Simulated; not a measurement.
# What HF and PBE0 cost for BeHI

BeHI has 3 atoms, and is taken here as neutral and with spin multiplicity 1. A run at the PBE0-D4/def2-SVPD level (55 basis functions) took 1.1 s, on 1 thread of an Intel Xeon 6975P-C (Granite Rapids).

Neighbour distances: Be–I 2.56 Å, I–H 1.54 Å, Be–H 1.02 Å. Single points with forces, computed with an electronic-structure code. Settings: core potential.

| Method | Basis | Energy (hartree) | Dipole (D) | Wall time | Hardware |
| --- | --- | --- | --- | --- | --- |
| HF | def2-TZVPD (90 functions) | −311.64917 | 2.44 | 0.76 s | 1 thread, Arm Neoverse V2 |
| PBE0-D4 | def2-SVPD (55 functions) | −312.79900 | 1.00 | 1.1 s | 1 thread, Intel Xeon 6975P-C (Granite Rapids) |

No cost ratio is given, since the runs differ in hardware and settings.

The PBE0-D4/def2-SVPD run was launched with `dft run input.yaml --threads 1 --pin off --max-ram 2560MiB --backend cpu --events-out ev --progress --plain --runs-dir out`.

Times are wall-clock times, each measured once on a host shared with other jobs, which makes it rough. The program was a development build of December 2026, and later builds may differ in speed. Unless noted, its times include a search for a lower state from other starts. The results hold for the settings shown, and need not be converged.
